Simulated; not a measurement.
# How long does r²SCAN take for NHSO2?

NHSO2 (SMILES O=[N+](O)[S-]) has 5 atoms, and is taken here as neutral and with spin multiplicity 1. A run at the r²SCAN-D4/def2-SVP level (65 basis functions) took 1.9 s, on 1 thread of an Intel Xeon at 2.5 GHz (Skylake/Cascade Lake). Every run below took under ten seconds.

Neighbour distances: N–S 1.59 Å, N–O 1.19 to 1.39 Å, O–H 0.97 Å. Single points, computed with an electronic-structure code. Each run used 1 thread of an Intel Xeon at 2.5 GHz (Skylake/Cascade Lake).

| Method | Basis | Energy (hartree) | Wall time | Notes |
| --- | --- | --- | --- | --- |
| r²SCAN-D4 | def2-SVP (65 functions) | −603.46375 | 1.9 s | no search from other starts |
| HF | STO-3G (25 functions) | −595.00831 | 0.37 s |  |

No cost ratio is given, since the runs differ in settings.

The r²SCAN-D4/def2-SVP run was launched with `dft run input.yaml --threads 1 --pin off --max-ram 2610MiB --events-out events.jsonl --progress --plain --runs-dir runs`.

Each time is the wall time of a single run on a host shared with other jobs, which makes it rough. The program was a development build of December 2026, and later builds may differ in speed. Unless noted, its times include a search for a lower state from other starts. The results hold for the settings shown, and need not be converged.
